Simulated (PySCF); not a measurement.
# What CAM-B3LYP and PBE0 cost for C7H10O

C7H10O (SMILES C#CC(C)=C(C)CO) has 18 atoms, and is taken here as neutral and with spin multiplicity 1. A TDDFT calculation at the PBE0/def2-SVPD level (243 basis functions) took 43 s in PySCF, on 1 thread of an Arm Neoverse V2.

Neighbour distances: C–O 1.41 Å, C–C 1.20 to 1.51 Å, O–H 0.96 Å, C–H 1.05 to 1.10 Å. TDDFT calculations with polarisability, run with PySCF 2.14.0 (with in-house routines). Settings: density fitting.
- CAM-B3LYP (pcSseg-1, 186 functions; 6 singlets; also fields on a grid): 19 s on 1 thread of an AMD EPYC 9R45 (Zen 5); lowest singlet excitation 5.53 eV, HOMO–LUMO gap 8.25 eV
- PBE0 (def2-SVPD, 243 functions; 6 singlets and 2 triplets): 43 s on 1 thread of an Arm Neoverse V2; lowest singlet excitation 5.31 eV, HOMO–LUMO gap 5.86 eV

No ratio is drawn from the two times, since the runs differ in hardware and settings.

Each time is the wall time of a single run on a shared host, where other jobs can slow it. Results belong to these settings; their convergence is not shown here.
